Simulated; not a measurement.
# How long does r²SCAN take for BGeH5O2?

BGeH5O2 has 9 atoms, and is taken here as neutral and with spin multiplicity 1. A run at the r²SCAN-D4/def2-SVP level (99 basis functions) finished in 1.6 s, on 2 threads of an Intel Xeon Platinum 8488C (Sapphire Rapids). Every run below took under ten seconds.

Neighbour distances include: Ge–O 2.32 Å, B–O 1.33 to 1.36 Å, Ge–H 1.64 to 1.65 Å, O–H 0.96 Å. Single points, run with an electronic-structure code. Each run used 2 threads of an Intel Xeon Platinum 8488C (Sapphire Rapids).
- r²SCAN-D4 (def2-SVP, 99 functions; no search from other starts): 1.6 s; energy −2254.85942 hartree, HOMO–LUMO gap 3.72 eV
- HF (STO-3G, 38 functions): 0.20 s; energy −2226.72484 hartree

No ratio is drawn from the two times, since the runs differ in settings.

The r²SCAN-D4/def2-SVP run was launched with `dft run input.yaml --threads 2 --pin off --max-ram 4350MiB --events-out events.jsonl --progress --plain --runs-dir runs`.

Times are wall-clock times, each measured once on a shared host, where other jobs can slow it. The program was a development build of December 2026, and later builds may differ in speed. Unless noted, its times include a search for a lower state from other starts. The results hold for the settings shown, and need not be converged.
